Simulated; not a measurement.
# The cost of calculations on AsNH2

AsNH2 has 4 atoms, and is taken here with a charge of +1 and with spin multiplicity 2. A run at the CCSDT(Q)/cc-pVDZ level (51 basis functions) took 34 s, on 1 thread of an Arm Neoverse V1.

Neighbour distances: As–N 1.64 Å, As–H 1.52 Å. Single points, run with an electronic-structure code. Settings: cc-pVDZ (51 functions); unrestricted. Each run used 1 thread of an Arm Neoverse V1.

| Method | Energy (hartree) | Correlation energy (hartree) | Wall time | Notes |
| --- | --- | --- | --- | --- |
| LDA | −2287.56655 | – | 0.94 s |  |
| PBE | −2290.93036 | – | 1.6 s |  |
| r²SCAN | −2291.28762 | – | 4.3 s |  |
| HF | −2289.36500 | – | 2.4 s |  |
| B3LYP | −2291.36684 | – | 2.5 s |  |
| PBE0 | −2290.98890 | – | 2.5 s |  |
| ωB97M-V | −2291.17270 | – | 9.5 s |  |
| PBE-QIDH | −2290.57844 | – | 6.0 s | 15 frozen orbitals |
| RPA@PBE | −2289.74328 | −0.43675 | 3.2 s | 15 frozen orbitals |
| CCSD(T) | −2289.62841 | −0.26341 | 14 s | 15 frozen orbitals |
| CCSDT(Q) | −2289.63277 | −0.26776 | 34 s | 15 frozen orbitals |

No ratio to PBE is drawn for the higher levels, because of searches for a lower state. ⟨S²⟩ of the unrestricted determinant reaches 1.36, against 0.75 for a pure spin state. CCSDT(Q) lies 4.36 millihartree below CCSD(T). The T1 diagnostic reaches 0.085, so coupled cluster is less dependable here than usual.

The CCSDT(Q) run was launched with `dft run in.yaml --threads 1 --pin off --events-out ev --progress --plain --max-ram 2393MiB`.

Each time is the wall time of a single run on a shared host, where other jobs can slow it. The program was a development build of December 2026, and later builds may differ in speed. Unless noted, its times include a search for a lower state from other starts. Results belong to these settings; their convergence is not shown here.
